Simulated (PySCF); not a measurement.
# How long does B3LYP take for C7H2O2?

C7H2O2 (SMILES C#CC#CC#CC(=O)O) has 11 atoms, and is taken here as neutral and with spin multiplicity 1. An NMR calculation at the B3LYP/IGLO-II level (210 basis functions) took 42 s in PySCF, on 1 thread of an Arm Neoverse N1. Every run below took under a minute.

Neighbour distances: C–O 1.20 to 1.34 Å, C–C 1.21 to 1.43 Å, O–H 0.97 Å, C–H 1.05 Å. NMR calculations, computed with PySCF 2.14.0 (with in-house routines). Settings: density fitting. Each one ran with 1 thread of an Arm Neoverse N1.

| Method | Basis | Mean C shielding (ppm) | Mean H shielding (ppm) | HOMO–LUMO gap (eV) | Wall time | Notes |
| --- | --- | --- | --- | --- | --- | --- |
| B3LYP | IGLO-II (210 functions) | 101.8 | 28.61 | 4.43 | 42 s | also field gradients and a triplet excitation |
| PBE0 | pcSseg-1 (163 functions) | 101.2 | 27.71 | 4.81 | 32 s | also field gradients and a triplet excitation |
| mPW1PW91 | pcSseg-1 (163 functions) | 100.6 | 27.75 | 4.82 | 39 s | also fields on a grid |

No ratio to B3LYP/IGLO-II is drawn for PBE0/pcSseg-1 or mPW1PW91/pcSseg-1, since the runs differ in settings.

Times are wall-clock times, each measured once on a shared host, where other jobs can slow it. The results hold for the settings shown, and need not be converged.
